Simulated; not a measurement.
# MgH2SeO at 2 levels of theory: results, times and hardware

MgH2SeO (SMILES [O]1[MgH-][SeH+]1) has 5 atoms, and is taken here as neutral and with spin multiplicity 1. A run at the r²SCAN-D4/def2-SVP level (74 basis functions) needed 6.7 s, on 1 thread of an Intel Xeon at 2.5 GHz (Skylake/Cascade Lake).

Neighbour distances include: Mg–Se 2.56 Å, Se–O 1.75 Å, Mg–O 1.82 Å, Se–H 1.48 Å. Single points, run with an electronic-structure code. Each one ran with 1 thread of an Intel Xeon at 2.5 GHz (Skylake/Cascade Lake).

| Method | Basis | Energy (hartree) | Wall time | Notes |
| --- | --- | --- | --- | --- |
| r²SCAN-D4 | def2-SVP (74 functions) | −2677.54247 | 6.7 s | no search from other starts |
| HF | STO-3G (34 functions) | −2645.64640 | 1.8 s |  |

No ratio is drawn from the two times, since the runs differ in settings. A busy host probably lengthened the run of r²SCAN-D4/def2-SVP.

The r²SCAN-D4/def2-SVP run was launched with `dft run input.yaml --threads 1 --pin off --max-ram 2610MiB --events-out events.jsonl --progress --plain --runs-dir runs`.

Each time is the wall time of a single run on a host shared with other jobs, which makes it rough. The times of the program are those of a development build of December 2026. Unless noted, its times include a search for a lower state from other starts. The results hold for the settings shown, and need not be converged.
